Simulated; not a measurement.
# What PBEsol and r²SCAN cost for CdGa2Te4

The system is a crystal of composition CdGa2Te4. A relaxation of cell and atoms at the r²SCAN+rVV10 level (7 atoms, 6×6×6 k mesh) needed 1.8 min, on 4 threads of an Arm Neoverse V1.

Starting cell: 7 atoms, space group I4/mmm, edges of 6.445 Å, angles of 102.8°, 102.8° and 123.8°, 28.02 Å³ per atom. Relaxation of cell and atoms, run with an electronic-structure code. Further output: fields on a grid. Settings: plane waves to 500 eV with PAW; a 6×6×6 k mesh; no spin polarisation. r²SCAN+rVV10 took 1.8 min on 4 threads of an Arm Neoverse V1. Result: relaxed volume 29.81 Å³/atom, no gap.

Starting cell: 7 atoms, space group P1, edges of 6.363, 6.580 and 6.369 Å, angles of 102.4°, 102.9° and 124°, 27.90 Å³ per atom. Relaxation of cell and atoms, computed with an electronic-structure code. Settings: plane waves to 420 eV with PAW; a 4×4×4 k mesh; no spin polarisation. PBEsol took 1.9 min on 4 threads of an Arm Neoverse V1. Result: relaxed volume 27.51 Å³/atom, no gap.

The r²SCAN+rVV10 run was launched with `dft run input.yaml --threads 4 --pin off --max-ram 4608MiB --backend cpu --events-out ev --progress --plain --runs-dir out`.

Each time is the wall time of a single run on a host shared with other jobs, which makes it rough. The program was a development build of December 2026, and later builds may differ in speed. The results hold for the settings shown, and need not be converged.
